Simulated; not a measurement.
# Timings for Sn2GeH6: r²SCAN, CCSD(T) and more

Sn2GeH6 (SMILES [GeH3][SnH2][SnH]) has 9 atoms, and is taken here as neutral and with spin multiplicity 1. A run at the CCSD(T)/def2-SVP level (114 basis functions) finished in 12 s, on 2 threads of an Intel Xeon 6975P-C (Granite Rapids).

Neighbour distances: Sn–Sn 2.86 Å, Sn–Ge 2.62 Å, Sn–H 1.72 to 1.78 Å, Ge–H 1.54 Å. Single points, run with an electronic-structure code. Settings: core potential. Hardware for each run: 2 threads of an Intel Xeon 6975P-C (Granite Rapids).

| Method | Basis | Energy (hartree) | Correlation energy (hartree) | HOMO–LUMO gap (eV) | Dipole (D) | Wall time | Notes |
| --- | --- | --- | --- | --- | --- | --- | --- |
| PBE0 | def2-TZVPD (220 functions) | −2508.93726 | – | 2.98 | 1.67 | 6.3 s | also forces |
| MP2 | def2-TZVPP (232 functions) | −2506.45457 | −0.90914 | – | – | 6.6 s | 17 frozen orbitals |
| CCSD(T) | def2-SVP (114 functions) | −2505.77430 | −0.50867 | – | – | 12 s | 17 frozen orbitals |

No ratio to PBE0/def2-TZVPD is drawn for MP2/def2-TZVPP or CCSD(T)/def2-SVP, since the runs differ in settings.

Another geometry was used too. Neighbour distances: Sn–Sn 2.82 Å, Sn–Ge 2.59 Å, Sn–H 1.70 to 1.80 Å, Ge–H 1.50 Å. Single point, run with an electronic-structure code. Settings: def2-SVP (114 functions); no search from other starts; core potential. r²SCAN-D4 took 1.3 s on 2 threads of an Intel Xeon 6975P-C (Granite Rapids). Result: energy −2509.05853 hartree, HOMO–LUMO gap 1.86 eV.

The CCSD(T)/def2-SVP run was launched with `dft run input.yaml --threads 2 --pin off --max-ram 4350MiB --events-out events.jsonl --progress --plain --runs-dir runs`.

Each time is the wall time of a single run on a host shared with other jobs, which makes it rough. The times of the program are those of a development build of December 2026. Unless noted, its times include a search for a lower state from other starts. The results hold for the settings shown, and need not be converged.
